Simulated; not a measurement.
# The cost of calculations on C5H5NSe

C5H5NSe (SMILES N#CC1=CCC[Se]1) has 12 atoms, and is taken here as neutral and with spin multiplicity 1. A run at the r²SCAN-D4/def2-SVP level (141 basis functions) finished in 2.4 s, on 4 threads of an Arm Neoverse V1. Every run below took under ten seconds.

Neighbour distances: C–Se 1.92 to 1.98 Å, C–N 1.15 Å, C–C 1.34 to 1.53 Å, C–H 1.08 to 1.10 Å. Single points, computed with an electronic-structure code. Each run used 4 threads of an Arm Neoverse V1.

| Method | Basis | Energy (hartree) | Wall time | Notes |
| --- | --- | --- | --- | --- |
| r²SCAN-D4 | def2-SVP (141 functions) | −2649.17924 | 2.4 s | no search from other starts |
| HF | STO-3G (53 functions) | −2617.20549 | 0.26 s |  |

No cost ratio is given, since the runs differ in settings.

The r²SCAN-D4/def2-SVP run was launched with `dft run input.yaml --threads 4 --pin off --max-ram 7830MiB --events-out events.jsonl --progress --plain --runs-dir runs`.

Times are wall-clock times, each measured once on a shared host, where other jobs can slow it. The program was a development build of December 2026, and later builds may differ in speed. Unless noted, its times include a search for a lower state from other starts. The results hold for the settings shown, and need not be converged.
